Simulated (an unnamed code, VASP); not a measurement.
# MgSe: PBE and r²SCAN

The system is a crystal of composition MgSe. A relaxation of cell and atoms at the r²SCAN+rVV10 level (4 atoms, 6×6×6 k mesh) took 56 s in the unnamed code, on 2 threads of an AMD EPYC 7R13 (Zen 3).

Starting cell: 4 atoms, space group Cmcm, edges of 6.895, 6.895 and 3.760 Å, angles of 90°, 90° and 148.6°, 23.28 Å³ per atom. Relaxation of cell and atoms, computed with the unnamed code. Further output: fields on a grid. Settings: plane waves to 500 eV with PAW; a 6×6×6 k mesh; no spin polarisation. r²SCAN+rVV10 took 56 s on 2 threads of an AMD EPYC 7R13 (Zen 3). Result: relaxed volume 23.18 Å³/atom, gap 2.87 eV.

Another cell: 4 atoms, space group Cmcm, edges of 6.862, 6.862 and 3.847 Å, angles of 90°, 90° and 148.2°, 23.85 Å³ per atom. Single point with forces and stress, run with VASP 6.6.1. Settings: plane waves to 600 eV with PAW (Mg, Se); a 4×4×3 k mesh; no spin polarisation; PBE. Result: gap 1.95 eV, pressure 0.2 GPa, largest force 0.041 eV/Å.

The r²SCAN+rVV10 run was launched with `dft run input.yaml --threads 2 --pin off --max-ram 29491MiB --backend cpu --events-out ev --progress --plain --runs-dir out`.

Times are wall-clock times, each measured once on a shared host, where other jobs can slow it. The times of the unnamed code are those of a development build of December 2026. Gaps are read on the k mesh, which can miss the band edges. Results belong to these settings; their convergence is not shown here.
